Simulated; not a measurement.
# How long does HSE06 take for ZnAl32As32?

The system is a supercell of composition ZnAl32As32 with a charge of +2 per cell. A run at the HSE06 level (65 atoms, 1×1×1 shifted k mesh) took 25 s, on one NVIDIA GB200 GPU and 8 threads of an Arm Neoverse V2. Every run below took under a minute.

Cell: 65 atoms, edges of 11.348 Å, angles of 90°, 22.48 Å³ per atom. Single point with forces, populations and analysis of states, run with an electronic-structure code. Settings: plane waves to 420 eV with PAW; a 1×1×1 shifted k mesh; no spin polarisation; symmetry off. HSE06 took 25 s on one NVIDIA GB200 GPU and 8 threads of an Arm Neoverse V2. Result: gap 1.89 eV, largest force 0.119 eV/Å.

Starting cell: 65 atoms, edges of 11.348 Å, angles of 90°, 22.48 Å³ per atom. Its atoms' positions may differ from those above. Relaxation of the atoms, computed with an electronic-structure code. Further output: populations. Settings: plane waves to 420 eV with PAW; a 1×1×1 shifted k mesh; no spin polarisation; symmetry off. PBEsol took 5.8 s on one NVIDIA GB200 GPU and 8 threads of an Arm Neoverse V2. Result: gap 0.94 eV.

The HSE06 run was launched with `dft run in.yaml --threads 8 --pin off --max-ram 118750MiB --runs-dir r --events-out ev --progress --plain --backend cuda --devices 0, --max-vram 170GiB`.

Each time is the wall time of a single run on a shared host, where other jobs can slow it. Other jobs may have used the GPU too. The times of the program are those of a development build of December 2026. Gaps lie between the cell's highest filled and lowest empty level on the k mesh. Results belong to these settings; their convergence is not shown here.
